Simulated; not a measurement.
# C3H7BTe: results and run times by method

C3H7BTe (SMILES CCB1C[Te]1) has 12 atoms, and is taken here as neutral and with spin multiplicity 1. A run at the CCSD(T)/def2-TZVPP level (272 basis functions) finished in 6.4 min, on 4 threads of an Arm Neoverse V2. Every run below took under ten minutes.

Neighbour distances include: C–Te 2.23 Å, B–Te 2.12 Å, C–C 1.53 Å, B–C 1.52 to 1.55 Å. Single points, computed with an electronic-structure code. Hardware for each run: 4 threads of an Arm Neoverse V2.

| Method | Basis | Energy (hartree) | Correlation energy (hartree) | HOMO–LUMO gap (eV) | Dipole (D) | Wall time | Notes |
| --- | --- | --- | --- | --- | --- | --- | --- |
| LDA | def2-TZVPP (272 functions) | −409.65977 | – | 3.22 | – | 1.5 s | core potential |
| revPBE-D4 | def2-TZVPP (272 functions) | −411.48813 | – | 3.33 | – | 2.4 s | core potential |
| B97M-V | def2-TZVPP (272 functions) | −411.46180 | – | 3.77 | – | 12 s | core potential |
| r²SCAN-D4 | def2-TZVPP (272 functions) | −411.47129 | – | 3.75 | 1.78 | 6.0 s | core potential; also forces |
| HF | x2c-TZVPPall (282 functions) | −6933.30535 | – | – | 2.30 | 7.5 s | also forces |
| BHLYP-D4 | def2-TZVPP (272 functions) | −411.31618 | – | 6.89 | – | 4.9 s | core potential |
| HSE06-D4 | def2-TZVPP (272 functions) | −411.28015 | – | 4.33 | – | 3.4 s | core potential |
| PBE0-D4 | def2-TZVPP (272 functions) | −411.29161 | – | 5.10 | – | 3.5 s | core potential |
| PBE-QIDH | def2-TZVPP (272 functions) | −411.09927 | – | – | – | 8.0 s | 8 frozen orbitals; core potential |
| MP2 | def2-QZVPP (520 functions) | −410.69634 | −1.28246 | – | – | 37 s | 8 frozen orbitals; core potential |
| RPA@PBE | def2-TZVPP (272 functions) | −410.98684 | −1.63134 | – | – | 13 s | 8 frozen orbitals; core potential |
| CCSD(T) | def2-TZVPP (272 functions) | −410.54129 | −1.13547 | – | – | 6.4 min | 8 frozen orbitals; core potential |

At the same numerical settings on the same kind of machine, PBE-QIDH/def2-TZVPP took about 5.3 times as long as LDA/def2-TZVPP, RPA@PBE/def2-TZVPP about 8.3 times and CCSD(T)/def2-TZVPP about 250 times. No ratio to LDA/def2-TZVPP is drawn for r²SCAN-D4/def2-TZVPP or MP2/def2-QZVPP, since the runs differ in settings.

The CCSD(T)/def2-TZVPP run was launched with `dft run in.yaml --threads 4 --pin off --events-out ev --progress --plain --max-ram 10444MiB`.

Each time is the wall time of a single run on a host shared with other jobs, which makes it rough. The times of the program are those of a development build of December 2026. Unless noted, its times include a search for a lower state from other starts. Results belong to these settings; their convergence is not shown here.
